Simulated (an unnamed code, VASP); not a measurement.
# The cost of calculations on LiMnP2O7

The system is a periodic cell of composition LiMnP2O7. A run at the r²SCAN+U level (22 atoms, 5×3×4 k mesh) took 67 s in the unnamed code, on 6 threads of an Intel Xeon Platinum 8488C (Sapphire Rapids).

Cell: 22 atoms, space group P2_1, edges of 4.727, 8.162 and 7.002 Å, angles of 90°, 109.4° and 90°, 11.58 Å³ per atom. Single point with forces, stress, populations and field gradients, run with VASP 6.6.1. Settings: plane waves to 520 eV with PAW (Li_sv, Mn_pv, O, P); a 5×3×3 k mesh; spin-polarised; PBEsol+U (U = 3.9 eV on Mn). Result: gap 1.79 eV, largest force 0.098 eV/Å.

Cell: 22 atoms, space group P2_1, edges of 4.727, 8.162 and 7.002 Å, angles of 90°, 109.4° and 90°, 11.58 Å³ per atom. Single point with forces, stress and fields on a grid, run with the unnamed code. Settings: plane waves to 500 eV with PAW (an earlier set); a 5×3×4 k mesh; no spin polarisation. r²SCAN+U (U = 2.7 eV on Mn) took 67 s on 6 threads of an Intel Xeon Platinum 8488C (Sapphire Rapids). Result: gap 1.36 eV, pressure 9.0 GPa, largest force 9.450 eV/Å.

The forces show that the atoms are well away from equilibrium.

The r²SCAN+U run was launched with `dft run input.yaml --threads 6 --pin off --max-ram 14336MiB --backend cpu --events-out ev --progress --plain --runs-dir out`.

Times are wall-clock times, each measured once on a host shared with other jobs, which makes it rough. The unnamed code was a development build of December 2026, and later builds may differ in speed. Gaps are read on the k mesh, which can miss the band edges. The results hold for the settings shown, and need not be converged.
